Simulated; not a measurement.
# Timings for CH2AgOZn: PBE0, CCSD(T) and more

CH2AgOZn (SMILES [O-][CH2][Zn][Ag]) has 6 atoms, and is taken here with a charge of −1 and with spin multiplicity 1. A run at the CCSD(T)/def2-SVPD level (127 basis functions) took 69 s, on 2 threads of an Arm Neoverse V2. Every run below took under five minutes.

Neighbour distances: Ag–Zn 2.58 Å, Zn–C 2.25 Å, C–O 1.27 Å, C–H 1.12 Å. Single points, computed with an electronic-structure code. Settings: core potential. Each one ran with 2 threads of an Arm Neoverse V2.

| Method | Basis | Energy (hartree) | Correlation energy (hartree) | HOMO–LUMO gap (eV) | Wall time | Notes |
| --- | --- | --- | --- | --- | --- | --- |
| PBE0 | def2-TZVPD (186 functions) | −2040.59948 | – | 2.45 | 6.9 s | also forces |
| MP2 | def2-TZVPPD (234 functions) | −2039.78280 | −1.97698 | – | 14 s | 7 frozen orbitals |
| CCSD(T) | def2-SVPD (127 functions) | −2038.53027 | −1.12627 | – | 69 s | 7 frozen orbitals |

No ratio to PBE0/def2-TZVPD is drawn for MP2/def2-TZVPPD or CCSD(T)/def2-SVPD, since the runs differ in settings.

The CCSD(T)/def2-SVPD run was launched with `dft run input.yaml --threads 2 --pin off --max-ram 4350MiB --events-out events.jsonl --progress --plain --runs-dir runs`.

Each time is the wall time of a single run on a host shared with other jobs, which makes it rough. The times of the program are those of a development build of December 2026. Unless noted, its times include a search for a lower state from other starts. Results belong to these settings; their convergence is not shown here.
